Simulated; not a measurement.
# The cost of calculations on TiP2H6F4

TiP2H6F4 has 13 atoms, and is taken here as neutral and with spin multiplicity 1. A run at the RPA@PBE/def2-TZVP level (279 basis functions) took 11 s, on 4 threads of an Arm Neoverse V2, building on an earlier run. Every run below took under a minute.

Neighbour distances: Ti–P 3.17 to 3.19 Å, Ti–F 1.74 to 1.76 Å, P–H 1.42 to 1.43 Å. Single points, computed with an electronic-structure code. Settings: no search from other starts. Hardware for each run: 4 threads of an Arm Neoverse V2.

| Method | Basis | Energy (hartree) | Correlation energy (hartree) | HOMO–LUMO gap (eV) | Dipole (D) | Wall time | Notes |
| --- | --- | --- | --- | --- | --- | --- | --- |
| PBE-D4 | def2-TZVP (279 functions) | −1934.73530 | – | 3.56 | 2.86 | 4.4 s | started from an earlier run; also forces |
| r²SCAN-D4 | def2-TZVP (279 functions) | −1935.40345 | – | 3.85 | – | 8.0 s | started from an earlier run |
| HF | STO-3G (62 functions) | −1909.67549 | – | 18.69 | – | 0.30 s |  |
| CAM-B3LYP-D4 | def2-TZVP (279 functions) | −1935.59799 | – | 8.14 | – | 7.5 s | started from an earlier run |
| PBE0-D4 | def2-TZVP (279 functions) | −1934.78711 | – | 5.75 | – | 7.5 s | started from an earlier run |
| ωB97X-V | def2-TZVP (279 functions) | −1935.25945 | – | 10.41 | – | 15 s | started from an earlier run |
| PBE-QIDH | def2-TZVP (279 functions) | −1934.41950 | – | – | – | 11 s | 19 frozen orbitals; started from an earlier run |
| MP2 | def2-TZVP (279 functions) | −1933.30541 | −1.71790 | – | – | 6.5 s | 19 frozen orbitals; started from an earlier run |
| RPA@PBE | def2-TZVP (279 functions) | −1934.13361 | −2.71881 | – | – | 11 s | 19 frozen orbitals; started from an earlier run |

No ratio to PBE-D4/def2-TZVP is drawn for the higher levels, since the runs differ in settings.

The RPA@PBE/def2-TZVP run was launched with `dft run in.yaml --threads 4 --pin off --events-out ev --progress --plain --max-ram 4787MiB`.

Each time is the wall time of a single run on a host shared with other jobs, which makes it rough. The times of the program are those of a development build of December 2026. The results hold for the settings shown, and need not be converged.
